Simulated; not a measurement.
# Timings for CHLiSe: HF and r²SCAN

CHLiSe has 4 atoms, and is taken here as neutral and with spin multiplicity 1. A run at the r²SCAN-D4/def2-SVP level (60 basis functions) took 2.4 s, on 1 thread of an Arm Neoverse V1.

Neighbour distances: C–Se 1.65 Å, Li–Se 2.70 Å, Li–C 2.08 Å, Li–H 1.40 Å. Single points, computed with an electronic-structure code. Each run used 1 thread of an Arm Neoverse V1.

| Method | Basis | Energy (hartree) | Wall time | Notes |
| --- | --- | --- | --- | --- |
| r²SCAN-D4 | def2-SVP (60 functions) | −2447.25660 | 2.4 s | no search from other starts |
| HF | STO-3G (29 functions) | −2418.74004 | 0.16 s |  |

No ratio is drawn from the two times, since the runs differ in settings.

The r²SCAN-D4/def2-SVP run was launched with `dft run input.yaml --threads 1 --pin off --max-ram 2610MiB --events-out events.jsonl --progress --plain --runs-dir runs`.

Each time is the wall time of a single run on a host shared with other jobs, which makes it rough. The program was a development build of December 2026, and later builds may differ in speed. Unless noted, its times include a search for a lower state from other starts. The results hold for the settings shown, and need not be converged.
